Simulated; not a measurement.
# Timings for CH3LiS2: HF and r²SCAN

CH3LiS2 has 7 atoms, and is taken here as neutral and with spin multiplicity 1. A run at the r²SCAN-D4/def2-SVP level (74 basis functions) finished in 2.0 s, on 1 thread of an Intel Xeon Platinum 8259CL (Cascade Lake). Every run below took under ten seconds.

Neighbour distances: C–S 1.69 to 1.74 Å, Li–S 2.31 Å, Li–C 1.97 Å, S–H 1.34 Å. No bond of normal length joins CHLiS2, H and H, which come within 0.82 Å. Single points, run with an electronic-structure code. Hardware for each run: 1 thread of an Intel Xeon Platinum 8259CL (Cascade Lake).
- r²SCAN-D4 (def2-SVP, 74 functions; no search from other starts): 2.0 s; energy −843.40622 hartree
- HF (STO-3G, 31 functions): 0.28 s; energy −832.77340 hartree

No cost ratio is given, since the runs differ in settings.

The r²SCAN-D4/def2-SVP run was launched with `dft run input.yaml --threads 1 --pin off --max-ram 2610MiB --events-out events.jsonl --progress --plain --runs-dir runs`.

Times are wall-clock times, each measured once on a shared host, where other jobs can slow it. The program was a development build of December 2026, and later builds may differ in speed. Unless noted, its times include a search for a lower state from other starts. The results hold for the settings shown, and need not be converged.
